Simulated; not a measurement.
# What PBE and MP2 cost for As6S

As6S has 7 atoms, and is taken here as neutral and with spin multiplicity 1. A run at the MP2/def2-SVP level (210 basis functions) finished in 19 s, on 4 threads of an Arm Neoverse V1, building on an earlier run. Every run below took under a minute.

Neighbour distances: As–As 2.28 to 2.53 Å, As–S 2.29 to 2.31 Å. Single points, run with an electronic-structure code. Settings: no search from other starts; started from an earlier run. Each run used 4 threads of an Arm Neoverse V1.
- PBE-D4 (def2-TZVP, 325 functions; also forces): 12 s; energy −13811.51202 hartree, HOMO–LUMO gap 1.93 eV, dipole 0.98 D
- revPBE-D4 (def2-TZVP, 325 functions): 9.5 s; energy −13812.56166 hartree, HOMO–LUMO gap 1.94 eV
- r²SCAN-D4 (def2-TZVP, 325 functions): 26 s; energy −13813.56986 hartree, HOMO–LUMO gap 2.10 eV
- PBE0-D4 (def2-TZVP, 325 functions): 35 s; energy −13811.89609 hartree, HOMO–LUMO gap 3.37 eV
- B2PLYP (def2-TZVP, 325 functions; 59 frozen orbitals): 45 s; energy −13811.28323 hartree
- MP2 (def2-SVP, 210 functions; 59 frozen orbitals): 19 s; energy −13802.55668 hartree, correlation energy −1.52652 hartree

No ratio to PBE-D4/def2-TZVP is drawn for the higher levels, since the runs differ in settings.

The MP2/def2-SVP run was launched with `dft run in.yaml --threads 4 --pin off --events-out ev --progress --plain --max-ram 4787MiB`.

Each time is the wall time of a single run on a host shared with other jobs, which makes it rough. The program was a development build of December 2026, and later builds may differ in speed. The results hold for the settings shown, and need not be converged.
